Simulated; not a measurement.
# What PBE and r²SCAN cost for ZrRu2Si

The system is a crystal of composition ZrRu2Si. A relaxation of cell and atoms at the r²SCAN level (4 atoms, 10×10×10 k mesh) took 37 s, on 1 thread of an Intel Xeon Platinum 8488C (Sapphire Rapids). Every run below took under a minute.

Starting cell: 4 atoms, space group Fm-3m, edges of 4.392 Å, angles of 60°, 14.97 Å³ per atom. Relaxations of cell and atoms, computed with an electronic-structure code. Settings: a 10×10×10 k mesh; no spin polarisation.
- PBE (plane waves to 420 eV with PAW): 17 s on 1 thread of an Intel Xeon Platinum 8259CL (Cascade Lake); relaxed volume 14.96 Å³/atom, gap 0.22 eV
- r²SCAN (plane waves to 500 eV with PAW): 37 s on 1 thread of an Intel Xeon Platinum 8488C (Sapphire Rapids); relaxed volume 14.73 Å³/atom, gap 0.41 eV

No ratio is drawn from the two times, since the runs differ in hardware and settings.

The r²SCAN run was launched with `dft run input.yaml --threads 1 --pin off --max-ram 2560MiB --backend cpu --events-out ev --progress --plain --runs-dir out`.

Times are wall-clock times, each measured once on a shared host, where other jobs can slow it. The program was a development build of December 2026, and later builds may differ in speed. Gaps are read on the k mesh, which can miss the band edges. Results belong to these settings; their convergence is not shown here.
